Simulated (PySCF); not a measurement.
# C8H8O at 2 levels of theory: results, times and hardware

C8H8O (SMILES C#CC1=CCCCC1=O) has 17 atoms, and is taken here as neutral and with spin multiplicity 1. A run at the PBE0/def2-SVP level (166 basis functions) needed 11 s in PySCF, on 1 thread of an Intel Xeon at 2.6 GHz.

Neighbour distances: C–O 1.21 Å, C–C 1.20 to 1.53 Å, C–H 1.05 to 1.10 Å. Single point, run with PySCF 2.14.0 (with in-house routines). Settings: def2-SVP (166 functions); density fitting; continuum solvent, water. PBE0 took 11 s on 1 thread of an Intel Xeon at 2.6 GHz. Result: energy −384.09036 hartree, HOMO–LUMO gap 5.49 eV, dipole 5.50 D.

The geometry is the same as above. NMR calculation with field gradients and fields on a grid, computed with PySCF 2.14.0 (with in-house routines). Settings: pcSseg-1 (193 functions); density fitting; continuum solvent, water. KT2 took 35 s on 1 thread of an Intel Xeon at 2.6 GHz. Result: mean C shielding 93.6 ppm, mean H shielding 28.33 ppm, HOMO–LUMO gap 3.38 eV.

Times are wall-clock times, each measured once on a shared host, where other jobs can slow it. Results belong to these settings; their convergence is not shown here.
